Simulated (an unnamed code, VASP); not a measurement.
# Zn8Ga16O31: PBEsol and HSE06

The system is a supercell of composition Zn8Ga16O31. A relaxation of the atoms at the HSE06 level (55 atoms, 1×1×1 shifted k mesh) needed 24 s in the unnamed code, on one NVIDIA GB300 GPU and 8 threads of an Arm Neoverse V2.

Starting cell: 55 atoms, edges of 8.340 Å, angles of 90°, 10.55 Å³ per atom. Relaxation of the atoms, run with the unnamed code. Further output: populations and analysis of states. Settings: plane waves to 420 eV with PAW; a 1×1×1 shifted k mesh; no spin polarisation; symmetry off. HSE06 took 24 s on one NVIDIA GB300 GPU and 8 threads of an Arm Neoverse V2. Result: gap 3.37 eV.

Cell: 55 atoms, edges of 8.340 Å, angles of 90°, 10.55 Å³ per atom. Its atoms' positions may differ from those above. Single point with forces and stress, computed with VASP 6.6.1. Settings: plane waves to 520 eV with PAW (Ga_d, O, Zn); a 1×1×1 shifted k mesh; no spin polarisation; symmetry off. PBEsol result: gap 2.19 eV, pressure −0.1 GPa, largest force 0.057 eV/Å.

The HSE06 run was launched with `dft run in.yaml --threads 8 --pin off --max-ram 118750MiB --runs-dir r --events-out ev --progress --plain --backend cuda --devices 0,`.

Times are wall-clock times, each measured once on a host shared with other jobs, which makes it rough. Other jobs may have used the GPU too. The times of the unnamed code are those of a development build of December 2026. Gaps lie between the cell's highest filled and lowest empty level on the k mesh. The 1×1×1 mesh is coarse, and a denser one would cost more. The results hold for the settings shown, and need not be converged.
